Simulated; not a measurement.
# B2H2O4: results and run times by method

B2H2O4 has 8 atoms, and is taken here as neutral and with spin multiplicity 1. A run at the CCSD(T)/def2-TZVPP level (214 basis functions) needed 61 s, on 4 threads of an Intel Xeon Platinum 8259CL (Cascade Lake), building on an earlier run. Every run below took under five minutes.

Neighbour distances: O–O 1.43 Å, B–O 1.34 to 1.39 Å, O–H 0.96 Å, B–H 1.20 Å. Single points, run with an electronic-structure code. Settings: no search from other starts; started from an earlier run. Each run used 4 threads of an Intel Xeon Platinum 8259CL (Cascade Lake).

| Method | Basis | Energy (hartree) | Correlation energy (hartree) | HOMO–LUMO gap (eV) | Dipole (D) | Wall time | Notes |
| --- | --- | --- | --- | --- | --- | --- | --- |
| BLYP-D4 | def2-TZVP (198 functions) | −352.05526 | – | 5.45 | – | 1.4 s |  |
| PBE-D4 | def2-TZVP (198 functions) | −351.71713 | – | 5.47 | – | 1.3 s |  |
| r²SCAN-D4 | def2-TZVP (198 functions) | −351.92687 | – | 6.18 | 1.08 | 2.6 s | also forces |
| HF | def2-TZVP (198 functions) | −350.28969 | – | 16.08 | – | 1.0 s |  |
| BHLYP-D4 | def2-TZVP (198 functions) | −351.93789 | – | 11.24 | – | 1.8 s |  |
| PBE0-D4 | def2-TZVP (198 functions) | −351.71631 | – | 8.55 | – | 1.8 s |  |
| r²SCANh-D4 | def2-TZVP (198 functions) | −351.90507 | – | 7.35 | – | 2.5 s |  |
| B2PLYP | def2-TZVP (198 functions) | −351.86428 | – | – | – | 3.3 s | 6 frozen orbitals |
| MP2 | def2-TZVP (198 functions) | −351.39597 | −1.10628 | – | – | 2.0 s | 6 frozen orbitals |
| RPA@PBE | def2-TZVP (198 functions) | −351.91076 | −1.69492 | – | – | 2.9 s | 6 frozen orbitals |
| CCSD(T) | def2-TZVPP (214 functions) | −351.46033 | −1.16895 | – | – | 61 s | 6 frozen orbitals |

No ratio to PBE-D4/def2-TZVP is drawn for the higher levels, because of different settings or a start from an earlier run.

The CCSD(T)/def2-TZVPP run was launched with `dft run in.yaml --threads 4 --pin off --events-out ev --progress --plain --max-ram 3916MiB`.

Each time is the wall time of a single run on a shared host, where other jobs can slow it. The times of the program are those of a development build of December 2026. The results hold for the settings shown, and need not be converged.
